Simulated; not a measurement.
# What PBE and PBE0 cost for Li6H7

Li6H7 has 13 atoms, and is taken here with a charge of +1 and with spin multiplicity 1. A run at the PBE0-D4/def2-TZVP level (126 basis functions) took 1.7 s, on 2 threads of an Arm Neoverse V2.

Neighbour distances: Li–Li 2.45 to 2.83 Å, Li–H 1.79 to 1.98 Å, H–H 0.75 Å. No bond of normal length joins Li6H5 and H2, which come within 2.04 Å. Single points, computed with an electronic-structure code. Settings: def2-TZVP (126 functions). Each one ran with 2 threads of an Arm Neoverse V2.

| Method | Energy (hartree) | HOMO–LUMO gap (eV) | Wall time | Notes |
| --- | --- | --- | --- | --- |
| PBE-D4 | −49.02794 | 2.51 | 1.5 s | no search from other starts; started from an earlier run |
| r²SCAN-D4 | −49.15303 | 3.15 | 2.6 s | no search from other starts; started from an earlier run |
| PBE0-D4 | −49.06533 | 4.28 | 1.7 s |  |

No ratio to PBE-D4 is drawn for r²SCAN-D4 or PBE0-D4, because of different settings or a start from an earlier run.

The PBE0-D4 run was launched with `dft run in.yaml --threads 2 --pin off --events-out ev --progress --plain --max-ram 4352MiB`.

Each time is the wall time of a single run on a host shared with other jobs, which makes it rough. The program was a development build of December 2026, and later builds may differ in speed. Unless noted, its times include a search for a lower state from other starts. The results hold for the settings shown, and need not be converged.
